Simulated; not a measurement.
# C4H2F4 at 2 levels of theory: results, times and hardware

C4H2F4 has 10 atoms, and is taken here with a charge of −1 and with spin multiplicity 2. A run at the B97/aug-cc-pVDZ level (202 basis functions) took 1.9 min, on 4 threads of an Arm Neoverse V1. Every run below took under five minutes.

Neighbour distances: C–F 1.34 Å, C–C 1.33 to 1.56 Å, C–H 1.08 Å. Single points, run with an electronic-structure code. Settings: unrestricted. Each one ran with 4 threads of an Arm Neoverse V1.

| Method | Basis | Energy (hartree) | Wall time | Notes |
| --- | --- | --- | --- | --- |
| B97M-V | x2c-TZVPPall (276 functions) | −553.41565 | 12 s | no search from other starts |
| B97 | aug-cc-pVDZ (202 functions) | −552.81535 | 1.9 min | density fitting |

No cost ratio is given, since the runs differ in settings.

The B97/aug-cc-pVDZ run was launched with `dft run in.yaml --threads 4 --pin off --events-out ev --progress --plain --max-ram 11315MiB`.

Times are wall-clock times, each measured once on a host shared with other jobs, which makes it rough. The times of the program are those of a development build of December 2026. Unless noted, its times include a search for a lower state from other starts. The results hold for the settings shown, and need not be converged.
